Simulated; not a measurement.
Cu2Te3: results and run times by method

Cu2Te3 has 5 atoms, and is taken here with a charge of −1 and with spin multiplicity 4, which need not be its ground state. A run at the MP2/def2-TZVPD level (273 basis functions) took 46 s, on 4 threads of an Intel Xeon Platinum 8488C (Sapphire Rapids), building on an earlier run. Every run below took under a minute.

Neighbour distances: Cu–Te 2.46 to 2.50 Å, Cu–Cu 2.51 Å. Single points, run with an electronic-structure code. Settings: unrestricted; no search from other starts. Each one ran with 4 threads of an Intel Xeon Platinum 8488C (Sapphire Rapids).

Method     Basis                       Energy (hartree)  Correlation energy (hartree)  Wall time  Notes
PBE-D4     def2-TZVPD (273 functions)  −4084.90442       –                             9.0 s      core potential; started from an earlier run
revPBE-D4  def2-TZVPD (273 functions)  −4085.34488       –                             9.5 s      core potential; started from an earlier run
r²SCAN-D4  def2-TZVPD (273 functions)  −4085.68678       –                             19 s       core potential; started from an earlier run
HF         STO-3G (117 functions)      −22882.45314      –                             51 s
PBE0-D4    def2-TZVPD (273 functions)  −4084.92602       –                             21 s       core potential; started from an earlier run
MP2        def2-TZVPD (273 functions)  −4081.32145       −2.23596                      46 s       30 frozen orbitals; core potential; started from an earlier run

No ratio to PBE-D4/def2-TZVPD is drawn for r²SCAN-D4/def2-TZVPD, PBE0-D4/def2-TZVPD or MP2/def2-TZVPD, because of a start from an earlier run. The highest filled level lies above zero in at least one run, where the extra charge is then held only by the finite basis. ⟨S²⟩ of the unrestricted determinant reaches 5.63, against 3.75 for a pure spin state.

The MP2/def2-TZVPD run was launched with:
    dft run in.yaml --threads 4 --pin off --events-out ev --progress --plain --max-ram 4787MiB

Each time is the wall time of a single run on a host shared with other jobs, which makes it rough. The times of the program are those of a development build of December 2026. Results belong to these settings; their convergence is not shown here.
